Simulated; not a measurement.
Timings for TaMo14: LDA, r²SCAN and more

The system is a supercell of composition TaMo14. A run at the r²SCAN level (15 atoms, 3×3×3 k mesh) finished in 12 s, on 8 threads of an Intel Xeon Platinum 8259CL (Cascade Lake). Every run below took under a minute.

Cell: 15 atoms, edges of 6.323 Å, angles of 90°, 16.85 Å³ per atom. Single points with forces, run with an electronic-structure code. Settings: a 3×3×3 k mesh; no spin polarisation. Hardware for each run: 8 threads of an Intel Xeon Platinum 8259CL (Cascade Lake).

Method  Basis                         Gap (eV)  Largest force (eV/Å)  Wall time
LDA     PAW (an earlier set), 420 eV  none      0.140                 6.1 s
PBEsol  PAW (an earlier set), 420 eV  none      0.095                 6.1 s
r²SCAN  PAW (an earlier set), 500 eV  none      0.079                 12 s

No ratio to LDA is drawn for r²SCAN, since the runs differ in settings.

The r²SCAN run was launched with:
    dft run input.yaml --threads 8 --pin off --max-ram 18841MiB --backend cpu --events-out ev --progress --plain --runs-dir out

Times are wall-clock times, each measured once on a shared host, where other jobs can slow it. The times of the program are those of a development build of December 2026. Results belong to these settings; their convergence is not shown here.
